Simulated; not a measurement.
# Timings for C2HClN2Se: PBE and r²SCAN

C2HClN2Se (SMILES ClC1=NC(=[Se])N1) has 7 atoms, and is taken here as neutral and with spin multiplicity 1. A geometry optimisation at the r²SCAN-D4/def2-SVP level (111 basis functions) took 59 s, on 2 threads of an Arm Neoverse V2. Every run below took under five minutes.

Neighbour distances at the start: C–Se 1.77 Å, C–Cl 1.79 Å, C–N 1.34 to 1.50 Å, N–H 1.07 Å. Geometry optimisations, computed with an electronic-structure code. Settings: def2-SVP (111 functions).

| Method | Energy (hartree) | Dipole (D) | Wall time | Hardware |
| --- | --- | --- | --- | --- |
| PBE-D4 | −3046.67725 | 3.40 | 22 s | 4 threads, Arm Neoverse V1 |
| r²SCAN-D4 | −3047.28448 | 3.52 | 59 s | 2 threads, Arm Neoverse V2 |

No ratio is drawn from the two times, since the runs differ in hardware and settings.

The r²SCAN-D4 run was launched with `dft run input.yaml --threads 2 --pin off --max-ram 3072MiB --backend cpu --events-out ev --progress --plain --runs-dir out`.

Each time is the wall time of a single run on a shared host, where other jobs can slow it. The program was a development build of December 2026, and later builds may differ in speed. Unless noted, its times include a search for a lower state from other starts. The results hold for the settings shown, and need not be converged.
